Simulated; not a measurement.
What LDA and CCSD(T) cost for C4H10F3NZr

C4H10F3NZr (SMILES CC(C)(C)[NH][Zr]([F])([F])[F]) has 19 atoms, and is taken here as neutral and with spin multiplicity 1. A run at the CCSD(T)/def2-TZVPP level (444 basis functions) finished in 38 s, on one NVIDIA H100 GPU and 5 threads of an AMD EPYC 7R13 (Zen 3).

Neighbour distances include: Zr–F 1.90 to 1.91 Å, Zr–N 2.01 Å, C–N 1.46 Å, C–C 1.53 Å. Single points, computed with an electronic-structure code. Settings: core potential. Hardware for each run: one NVIDIA H100 GPU and 5 threads of an AMD EPYC 7R13 (Zen 3).

Method     Basis                       Energy (hartree)  Correlation energy (hartree)  HOMO–LUMO gap (eV)  Dipole (D)  Wall time  Notes
LDA        def2-TZVPP (444 functions)  −556.37333        –                             4.14                –           10 s
revPBE-D4  def2-TZVPP (444 functions)  −560.23370        –                             4.26                –           9.0 s
B97M-V     def2-TZVPP (444 functions)  −560.22194        –                             4.80                –           12 s
r²SCAN-D4  def2-TZVPP (444 functions)  −560.10239        –                             4.70                3.08        12 s       also forces
BHLYP-D4   def2-TZVPP (444 functions)  −559.99940        –                             8.73                –           7.0 s
HSE06-D4   def2-TZVPP (444 functions)  −559.74638        –                             5.71                –           7.5 s
PBE0-D4    def2-TZVPP (444 functions)  −559.77354        –                             6.49                –           12 s
PBE-QIDH   def2-TZVPP (444 functions)  −559.64323        –                             –                   –           16 s       8 frozen orbitals
MP2        def2-QZVPP (837 functions)  −559.35343        −2.20770                      –                   –           18 s       8 frozen orbitals
RPA@PBE    def2-TZVPP (444 functions)  −560.13651        −3.14718                      –                   –           10 s       8 frozen orbitals
CCSD(T)    def2-TZVPP (444 functions)  −559.25657        −2.13912                      –                   –           38 s       8 frozen orbitals

No ratio to LDA/def2-TZVPP is drawn for the higher levels, because of different settings or a GPU on a shared host. A busy host probably lengthened several of these runs.

The CCSD(T)/def2-TZVPP run was launched with:
    dft run in.yaml --threads 5 --pin off --events-out ev --progress --plain --max-ram 66560MiB --backend cuda --devices 0, --max-vram 37GiB

Each time is the wall time of a single run on a shared host, where other jobs can slow it. Other jobs may have used the GPU too. The times of the program are those of a development build of December 2026. Unless noted, its times include a search for a lower state from other starts. Results belong to these settings; their convergence is not shown here.
